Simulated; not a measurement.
# Timings for ScPtTl2N3: PBE and r²SCAN

The system is a crystal of composition ScPtTl2N3. A run at the r²SCAN level (7 atoms, 12×12×4 k mesh) took 5.4 min, on 1 thread of an Intel Xeon 6975P-C (Granite Rapids). Every run below took under ten minutes.

Cell: 7 atoms, space group Cm, edges of 3.284, 3.284 and 12.446 Å, angles of 90.9°, 90.9° and 60°, 16.61 Å³ per atom. Single points with forces, stress, bands on a path, DOS, Bader charges, populations and fields on a grid, computed with an electronic-structure code. Settings: a 12×12×4 k mesh; no spin polarisation. Hardware for each run: 1 thread of an Intel Xeon 6975P-C (Granite Rapids).

| Method | Basis | Gap (eV) | Pressure (GPa) | Largest force (eV/Å) | Wall time |
| --- | --- | --- | --- | --- | --- |
| PBE | PAW, 420 eV | none | 0.0 | 0.002 | 3.9 min |
| r²SCAN | PAW, 500 eV | none | −2.8 | 0.213 | 5.4 min |

No cost ratio is given, since the runs differ in settings.

The r²SCAN run was launched with `dft run input.yaml --threads 1 --pin off --max-ram 2560MiB --backend cpu --events-out ev --progress --plain --runs-dir out`.

Times are wall-clock times, each measured once on a shared host, where other jobs can slow it. The times of the program are those of a development build of December 2026. The results hold for the settings shown, and need not be converged.
